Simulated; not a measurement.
C3H11BOSi: results and run times by method

C3H11BOSi (SMILES B[Si](C)(C)OC) has 17 atoms, and is taken here as neutral and with spin multiplicity 1. A run at the CCSD(T)/def2-SVP level (143 basis functions) finished in 87 s, on 2 threads of an Intel Xeon at 2.5 GHz (Skylake/Cascade Lake).

Neighbour distances include: Si–O 1.69 Å, Si–C 1.88 to 1.89 Å, B–Si 2.02 Å, C–O 1.40 Å. Single points, run with an electronic-structure code. Each one ran with 2 threads of an Intel Xeon at 2.5 GHz (Skylake/Cascade Lake).

Method   Basis                       Energy (hartree)  Correlation energy (hartree)  Wall time  Notes
MP2      def2-TZVPP (351 functions)  −509.59767        −0.98934                      51 s       10 frozen orbitals
CCSD(T)  def2-SVP (143 functions)    −509.14747        −0.89809                      87 s       10 frozen orbitals

No ratio is drawn from the two times, since the runs differ in settings.

Another geometry was used too. Neighbour distances include: Si–O 1.65 Å, Si–C 1.91 to 1.93 Å, B–Si 1.96 Å, C–O 1.39 Å. Single point, computed with an electronic-structure code. Settings: def2-SVP (143 functions); no search from other starts. r²SCAN-D4 took 9.3 s on 2 threads of an Intel Xeon at 2.5 GHz (Skylake/Cascade Lake). Result: energy −510.08919 hartree, HOMO–LUMO gap 3.18 eV.

The CCSD(T)/def2-SVP run was launched with:
    dft run input.yaml --threads 2 --pin off --max-ram 5220MiB --events-out events.jsonl --progress --plain --runs-dir runs

Times are wall-clock times, each measured once on a host shared with other jobs, which makes it rough. The times of the program are those of a development build of December 2026. Unless noted, its times include a search for a lower state from other starts. Results belong to these settings; their convergence is not shown here.
